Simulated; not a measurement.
# How long does CCSD(T) take for BPH6O3?

BPH6O3 (SMILES [H]P([H])([H])(O)OBO) has 11 atoms, and is taken here as neutral and with spin multiplicity 1. A run at the CCSD(T)/def2-SVP level (104 basis functions) needed 7.8 s, on 2 threads of an Arm Neoverse V2. Every run below took under ten seconds.

Neighbour distances include: P–O 1.64 to 1.73 Å, B–O 1.35 to 1.36 Å, P–H 1.41 to 1.47 Å, O–H 0.97 Å. Single points, computed with an electronic-structure code. Each run used 2 threads of an Arm Neoverse V2.

| Method | Basis | Energy (hartree) | Correlation energy (hartree) | HOMO–LUMO gap (eV) | Dipole (D) | Wall time | Notes |
| --- | --- | --- | --- | --- | --- | --- | --- |
| PBE0 | def2-TZVPD (254 functions) | −595.29258 | – | 7.85 | 2.89 | 7.8 s | also forces |
| MP2 | def2-TZVPP (250 functions) | −594.72706 | −1.00387 | – | – | 4.5 s | 9 frozen orbitals |
| CCSD(T) | def2-SVP (104 functions) | −594.11943 | −0.84665 | – | – | 7.8 s | 9 frozen orbitals |

No ratio to PBE0/def2-TZVPD is drawn for MP2/def2-TZVPP or CCSD(T)/def2-SVP, since the runs differ in settings.

The CCSD(T)/def2-SVP run was launched with `dft run input.yaml --threads 2 --pin off --max-ram 5220MiB --events-out events.jsonl --progress --plain --runs-dir runs`.

Each time is the wall time of a single run on a host shared with other jobs, which makes it rough. The program was a development build of December 2026, and later builds may differ in speed. Unless noted, its times include a search for a lower state from other starts. Results belong to these settings; their convergence is not shown here.
